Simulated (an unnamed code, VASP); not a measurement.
# The cost of calculations on Si24H2O47

The system is a supercell of composition Si24H2O47 with a charge of +1 per cell. A run at the HSE06 level (73 atoms, 1×1×1 shifted k mesh) took 20 s in the unnamed code, on one NVIDIA GB200 GPU and 8 threads of an Arm Neoverse V2.

Cell: 73 atoms, edges of 9.902, 9.902 and 10.886 Å, angles of 90°, 90° and 120°, 12.66 Å³ per atom. Single points with forces, populations and analysis of states, computed with the unnamed code. Settings: a 1×1×1 shifted k mesh; spin-polarised; symmetry off. Hardware for each run: one NVIDIA GB200 GPU and 8 threads of an Arm Neoverse V2.

| Method | Basis | Gap (eV) | Largest force (eV/Å) | Net moment (μB) | Wall time |
| --- | --- | --- | --- | --- | --- |
| r²SCAN | PAW, 500 eV | 4.04 | 0.232 | 1.00 | 5.1 s |
| HSE06 | PAW, 420 eV | 5.02 | 0.339 | 1.00 | 20 s |

No ratio is drawn from the two times, since the runs differ in settings.

The cell is the same as above. Single point with forces, stress and populations, computed with VASP 6.6.1. Settings: plane waves to 520 eV with PAW (H, O, Si); a 1×1×1 shifted k mesh; spin-polarised; symmetry off. PBEsol result: largest force 0.089 eV/Å, net moment 1.00 μB.

The HSE06 run was launched with `dft run in.yaml --threads 8 --pin off --max-ram 118750MiB --runs-dir r --events-out ev --progress --plain --backend cuda --devices 0, --max-vram 170GiB`.

Each time is the wall time of a single run on a host shared with other jobs, which makes it rough. Other jobs may have used the GPU too. The unnamed code was a development build of December 2026, and later builds may differ in speed. With spin, its times can include a search for a lower state. Gaps lie between the cell's highest filled and lowest empty level on the k mesh. The 1×1×1 mesh is coarse, and a denser one would cost more. The results hold for the settings shown, and need not be converged.
